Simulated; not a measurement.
# How long does r²SCAN take for CH6CuSbSi?

CH6CuSbSi has 10 atoms, and is taken here as neutral and with spin multiplicity 1. A run at the r²SCAN-D4/def2-SVP level (119 basis functions) needed 5.1 s, on 2 threads of an Intel Xeon at 2.5 GHz (Skylake/Cascade Lake). Every run below took under a minute.

Neighbour distances include: Cu–Sb 2.56 Å, C–Sb 2.16 Å, Cu–Si 2.34 Å, Si–C 1.95 Å. Single points, run with an electronic-structure code. Each one ran with 2 threads of an Intel Xeon at 2.5 GHz (Skylake/Cascade Lake).
- r²SCAN-D4 (def2-SVP, 119 functions; no search from other starts; core potential): 5.1 s; energy −2211.60317 hartree
- HF (STO-3G, 65 functions): 26 s; energy −8198.19012 hartree

No cost ratio is given, since the runs differ in settings.

The r²SCAN-D4/def2-SVP run was launched with `dft run input.yaml --threads 2 --pin off --max-ram 4350MiB --events-out events.jsonl --progress --plain --runs-dir runs`.

Times are wall-clock times, each measured once on a host shared with other jobs, which makes it rough. The times of the program are those of a development build of December 2026. Unless noted, its times include a search for a lower state from other starts. Results belong to these settings; their convergence is not shown here.
